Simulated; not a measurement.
# How long does CCSDT(Q) take for AsH3O?

AsH3O has 5 atoms, and is taken here with a charge of +1 and with spin multiplicity 2. A run at the CCSDT(Q)/cc-pVDZ level (56 basis functions) took 1.8 min, on 1 thread of an AMD EPYC.

Neighbour distances: As–O 1.80 Å, As–H 1.53 Å, O–H 0.96 Å. Single points, computed with an electronic-structure code. Hardware for each run: 1 thread of an AMD EPYC.

| Method | Basis | Energy (hartree) | Correlation energy (hartree) | Wall time | Notes |
| --- | --- | --- | --- | --- | --- |
| PBE | cc-pVDZ (56 functions) | −2312.07911 | – | 8.0 s | unrestricted |
| B97M-V | cc-pVDZ (56 functions) | −2312.05687 | – | 27 s | unrestricted |
| r²SCAN | cc-pVDZ (56 functions) | −2312.44636 | – | 18 s | unrestricted; also forces |
| HF | cc-pVDZ (56 functions) | −2310.42551 | – | 4.3 s | unrestricted |
| B3LYP | cc-pVDZ (56 functions) | −2312.53644 | – | 5.5 s | unrestricted |
| CAM-B3LYP | cc-pVDZ (56 functions) | −2312.58479 | – | 7.0 s | unrestricted |
| PBE0 | cc-pVDZ (56 functions) | −2312.14012 | – | 7.5 s | unrestricted; also forces |
| B2PLYP | cc-pVDZ (56 functions) | −2312.00570 | – | 11 s | 15 frozen orbitals; unrestricted |
| MP2 | 6-31G (44 functions) | −2310.43448 | −0.39231 | 5.5 s | no frozen orbitals; restricted open-shell |
| RPA@PBE | cc-pVDZ (56 functions) | −2310.88249 | −0.49293 | 12 s | 15 frozen orbitals; unrestricted |
| CCSD(T) | cc-pVDZ (56 functions) | −2310.74700 | −0.32149 | 24 s | 15 frozen orbitals; unrestricted; also forces |
| CCSDT(Q) | cc-pVDZ (56 functions) | −2310.74900 | −0.32349 | 1.8 min | 15 frozen orbitals; unrestricted |

No ratio to PBE/cc-pVDZ is drawn for the higher levels, because of different settings or searches for a lower state. CCSDT(Q)/cc-pVDZ lies 2.00 millihartree below CCSD(T)/cc-pVDZ.

The CCSDT(Q)/cc-pVDZ run was launched with `dft run in.yaml --threads 1 --pin off --events-out ev --progress --plain --max-ram 2393MiB`.

Each time is the wall time of a single run on a host shared with other jobs, which makes it rough. The times of the program are those of a development build of December 2026. Unless noted, its times include a search for a lower state from other starts. Results belong to these settings; their convergence is not shown here.
